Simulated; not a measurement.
What PBE and r²SCAN cost for Ta3Sb

The system is a crystal of composition Ta3Sb. A relaxation of cell and atoms at the r²SCAN level (4 atoms, 4×4×4 k mesh) finished in 18 s, on 1 thread of a virtual AMD Turin (Zen 5). Every run below took under a minute.

Starting cell: 4 atoms, space group Pm-3m, edges of 4.164 Å, angles of 90°, 18.05 Å³ per atom. Relaxations of cell and atoms, run with an electronic-structure code. Settings: a 4×4×4 k mesh; no spin polarisation.

Method  Basis        Relaxed volume (Å³/atom)  Gap (eV)  Wall time  Hardware
PBE     PAW, 420 eV  18.78                     0.21      7.5 s      1 thread, Arm Neoverse V2
r²SCAN  PAW, 500 eV  18.49                     0.40      18 s       1 thread, virtual AMD Turin (Zen 5)

No cost ratio is given, since the runs differ in hardware and settings.

The r²SCAN run was launched with:
    dft run input.yaml --threads 1 --pin off --max-ram 3072MiB --backend cpu --events-out ev --progress --plain --runs-dir out

Times are wall-clock times, each measured once on a host shared with other jobs, which makes it rough. The program was a development build of December 2026, and later builds may differ in speed. Gaps are read on the k mesh, which can miss the band edges. The results hold for the settings shown, and need not be converged.
